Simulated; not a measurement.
What PBE and PBE0 cost for CH3F5OW

CH3F5OW has 11 atoms, and is taken here with a charge of −1 and with spin multiplicity 2. A run at the PBE0-D4/def2-TZVPD level (347 basis functions) took 5.5 s, on one NVIDIA H100 GPU and 2 threads of an AMD EPYC 7R13 (Zen 3). Every run below took under ten seconds.

Neighbour distances: W–F 1.86 to 1.87 Å, W–O 1.83 Å, C–O 1.40 Å, C–H 1.10 Å. Single points, run with an electronic-structure code. Settings: def2-TZVPD (347 functions); unrestricted; no search from other starts; core potential. Each run used one NVIDIA H100 GPU and 2 threads of an AMD EPYC 7R13 (Zen 3).

Method   Energy (hartree)  Wall time  Notes
PBE-D4   −681.53153        6.5 s      started from an earlier run
LC-ωPBE  −681.77037        8.0 s      started from an earlier run
PBE0-D4  −681.46734        5.5 s

No ratio to PBE-D4 is drawn for LC-ωPBE or PBE0-D4, because of different settings or a start from an earlier run. The highest filled level lies above zero in at least one run, where the extra charge is then held only by the finite basis.

The PBE0-D4 run was launched with:
    dft run in.yaml --threads 2 --pin off --events-out ev --progress --plain --max-ram 31744MiB --backend cuda --devices 0, --max-vram 18GiB

Each time is the wall time of a single run on a shared host, where other jobs can slow it. Other jobs may have used the GPU too. The program was a development build of December 2026, and later builds may differ in speed. Results belong to these settings; their convergence is not shown here.
